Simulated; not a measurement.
# What PBE and CCSD(T) cost for CH7GeNO

CH7GeNO (SMILES NC[O][GeH3]) has 11 atoms, and is taken here as neutral and with spin multiplicity 1. A run at the CCSD(T)/def2-TZVPP level (239 basis functions) took 2.2 min, on 4 threads of an Arm Neoverse V2. Every run below took under five minutes.

Neighbour distances include: Ge–O 1.78 Å, C–O 1.42 Å, C–N 1.42 Å, Ge–H 1.53 to 1.54 Å. Single points, computed with an electronic-structure code. Hardware for each run: 4 threads of an Arm Neoverse V2.

| Method | Basis | Energy (hartree) | Correlation energy (hartree) | HOMO–LUMO gap (eV) | Dipole (D) | Wall time | Notes |
| --- | --- | --- | --- | --- | --- | --- | --- |
| PBE-D4 | def2-TZVPP (239 functions) | −2248.85148 | – | 5.55 | 0.61 | 1.9 s | also forces |
| r²SCAN-D4 | def2-TZVPP (239 functions) | −2249.26748 | – | 6.22 | 0.68 | 3.6 s | also forces |
| PBE0-D4 | def2-TZVPP (239 functions) | −2248.91668 | – | 7.86 | – | 2.3 s |  |
| ωB97M-V | def2-TZVPP (239 functions) | −2249.17575 | – | 11.96 | 0.88 | 8.5 s | also forces |
| ωB97X-V | def2-TZVPP (239 functions) | −2249.12584 | – | 12.33 | – | 6.0 s |  |
| B2PLYP | def2-TZVPP (239 functions) | −2248.86825 | – | – | – | 3.8 s | 12 frozen orbitals |
| MP2 | def2-QZVPP (470 functions) | −2247.94821 | −1.19964 | – | – | 17 s | 12 frozen orbitals |
| CCSD(T) | def2-TZVPP (239 functions) | −2247.65150 | −0.95379 | – | – | 2.2 min | 12 frozen orbitals |

At the same numerical settings on the same kind of machine, r²SCAN-D4/def2-TZVPP took about 1.8 times as long as PBE-D4/def2-TZVPP, and ωB97M-V/def2-TZVPP about 4.4 times. No ratio to PBE-D4/def2-TZVPP is drawn for the other higher levels, since the runs differ in settings.

The CCSD(T)/def2-TZVPP run was launched with `dft run in.yaml --threads 4 --pin off --events-out ev --progress --plain --max-ram 10444MiB`.

Times are wall-clock times, each measured once on a host shared with other jobs, which makes it rough. The times of the program are those of a development build of December 2026. Unless noted, its times include a search for a lower state from other starts. The results hold for the settings shown, and need not be converged.
